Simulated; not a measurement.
# How long does HSE06 take for AlSi31H?

The system is a supercell of composition AlSi31H with a charge of −1 per cell. A run at the HSE06 level (33 atoms, 1×1×1 shifted k mesh) needed 21 s, on 8 threads of an Intel Xeon 6975P-C (Granite Rapids), building on an earlier run.

Cell: 33 atoms, edges of 9.474 Å, angles of 109.5°, 19.84 Å³ per atom. Single points with forces, computed with an electronic-structure code. Settings: a 1×1×1 shifted k mesh; spin-polarised; total moment held. Hardware for each run: 8 threads of an Intel Xeon 6975P-C (Granite Rapids).

| Method | Basis | Gap (eV) | Largest force (eV/Å) | Net moment (μB) | Wall time | Notes |
| --- | --- | --- | --- | --- | --- | --- |
| LDA | PAW (an earlier set), 420 eV | 0.17 | 0.080 | 1.00 | 2.2 s |  |
| PBE | PAW (an earlier set), 550 eV | 0.32 | 0.042 | 1.00 | 3.5 s |  |
| r²SCAN | PAW (an earlier set), 500 eV | 0.46 | 0.182 | 1.00 | 6.3 s |  |
| HSE06 | PAW (an earlier set), 420 eV | – | 0.139 | – | 21 s | started from an earlier run; also populations, field gradients and analysis of states |

No ratio to PBE is drawn for r²SCAN or HSE06, since the runs differ in settings. At one k point in this cell, the results of HSE06 may be off.

The HSE06 run was launched with `dft run input.yaml --threads 8 --pin off --max-ram 18841MiB --backend cpu --events-out ev --progress --plain --runs-dir out`.

Each time is the wall time of a single run on a host shared with other jobs, which makes it rough. The program was a development build of December 2026, and later builds may differ in speed. With spin, its times can include a search for a lower state. Gaps lie between the cell's highest filled and lowest empty level on the k mesh. The 1×1×1 mesh is coarse, and a denser one would cost more. Results belong to these settings; their convergence is not shown here.
